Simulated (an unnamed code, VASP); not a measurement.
# Fe2AsP: PBEsol and r²SCAN

The system is a crystal of composition Fe2AsP. A run at the r²SCAN level (4 atoms, 6×6×6 k mesh) finished in 36 min in VASP, with 1 MPI rank on an Intel Xeon Platinum 8488C (Sapphire Rapids).

Starting cell: 4 atoms, space group R3m, edges of 5.767 Å, angles of 36°, 14.82 Å³ per atom. Relaxation of cell and atoms, run with the unnamed code. Further output: populations. Settings: plane waves to 420 eV with PAW; a 12×12×12 k mesh; spin-polarised; PBEsol. Result: relaxed volume 14.73 Å³/atom, no gap, net moment 1.32 μB.

Another cell: 4 atoms, space group R3m, edges of 7.000 Å, angles of 33.5°, 23.32 Å³ per atom. Single point with forces, stress and populations, computed with VASP 6.6.1. Settings: plane waves to 660 eV with PAW (As, Fe, P); a 6×6×6 k mesh; spin-polarised. r²SCAN took 36 min with 1 MPI rank on an Intel Xeon Platinum 8488C (Sapphire Rapids). Result: no gap, pressure −8.6 GPa, largest force 0.397 eV/Å, net moment 7.29 μB.

The time of r²SCAN includes a first step with PBE, which took 7.9 min.

Each step of the r²SCAN run was launched with `mpirun -np 1 vasp_std > vasp.out`.

Each time is the wall time of a single run on a host shared with other jobs, which makes it rough. Some runs may not have reached the lowest state. The results hold for the settings shown, and need not be converged.
